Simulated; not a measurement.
How long does CCSD(T) take for C4H8Ge?

C4H8Ge (SMILES C=[C]1[CH2][GeH]1[CH3]) has 13 atoms, and is taken here as neutral and with spin multiplicity 1. A run at the CCSD(T)/def2-TZVPP level (284 basis functions) finished in 11 s, on one NVIDIA H100 GPU and 2 threads of an AMD EPYC 7R13 (Zen 3). Every run below took under a minute.

Neighbour distances: Ge–C 1.91 to 1.97 Å, C–C 1.32 to 1.50 Å, Ge–H 1.53 Å, C–H 1.08 to 1.09 Å. Single points, computed with an electronic-structure code. Each run used one NVIDIA H100 GPU and 2 threads of an AMD EPYC 7R13 (Zen 3).

Method     Basis                       Energy (hartree)  Correlation energy (hartree)  HOMO–LUMO gap (eV)  Dipole (D)  Wall time  Notes
PBE-D4     def2-TZVPP (284 functions)  −2233.69948       –                             4.34                1.03        2.6 s      also forces
r²SCAN-D4  def2-TZVPP (284 functions)  −2234.11927       –                             4.76                1.04        4.5 s      also forces
PBE0-D4    def2-TZVPP (284 functions)  −2233.77469       –                             6.40                –           4.7 s
ωB97M-V    def2-TZVPP (284 functions)  −2234.01997       –                             10.58               1.10        9.5 s      also forces
ωB97X-V    def2-TZVPP (284 functions)  −2233.98716       –                             10.86               –           6.0 s
B2PLYP     def2-TZVPP (284 functions)  −2233.70488       –                             –                   –           6.0 s      13 frozen orbitals
MP2        def2-QZVPP (557 functions)  −2232.75073       −1.23387                      –                   –           8.5 s      13 frozen orbitals
CCSD(T)    def2-TZVPP (284 functions)  −2232.47742       −1.00914                      –                   –           11 s       13 frozen orbitals

No ratio to PBE-D4/def2-TZVPP is drawn for the higher levels, because of different settings or a GPU on a shared host.

The CCSD(T)/def2-TZVPP run was launched with:
    dft run in.yaml --threads 2 --pin off --events-out ev --progress --plain --max-ram 22528MiB --backend cuda --devices 0, --max-vram 18GiB

Times are wall-clock times, each measured once on a host shared with other jobs, which makes it rough. Other jobs may have used the GPU too. The times of the program are those of a development build of December 2026. Unless noted, its times include a search for a lower state from other starts. Results belong to these settings; their convergence is not shown here.
